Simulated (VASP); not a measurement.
Timings for B2N2O: PBE and r²SCAN

The system is a crystal of composition B2N2O. A run at the r²SCAN level (10 atoms, 5×5×4 k mesh) finished in 4.3 min in VASP, with 1 MPI rank on an Intel Xeon Platinum 8488C (Sapphire Rapids).

Cell: 10 atoms, space group Cmc2_1, edges of 4.600, 4.600 and 4.277 Å, angles of 90°, 90° and 63.5°, 8.10 Å³ per atom. Single points with forces and stress, computed with VASP 6.6.1. Settings: a 5×5×4 k mesh; no spin polarisation.

Method  Basis                  Gap (eV)  Pressure (GPa)  Largest force (eV/Å)  Wall time  Hardware                                                 Notes
PBE     PAW (B, N, O), 600 eV  none      7.4             1.364                 2.0 min    1 MPI rank, AMD EPYC 7R43 (Zen 3)                        also fields on a grid
r²SCAN  PAW (B, N, O), 520 eV  none      4.0             1.424                 4.3 min    1 MPI rank, Intel Xeon Platinum 8488C (Sapphire Rapids)

No cost ratio is given, since the runs differ in hardware and settings. The forces show that the atoms are well away from equilibrium. The time of r²SCAN includes a first step with PBE, which took 77 s.

Each step of the r²SCAN run was launched with:
    mpirun -np 1 vasp_std > vasp.out

Each time is the wall time of a single run on a shared host, where other jobs can slow it. The results hold for the settings shown, and need not be converged.
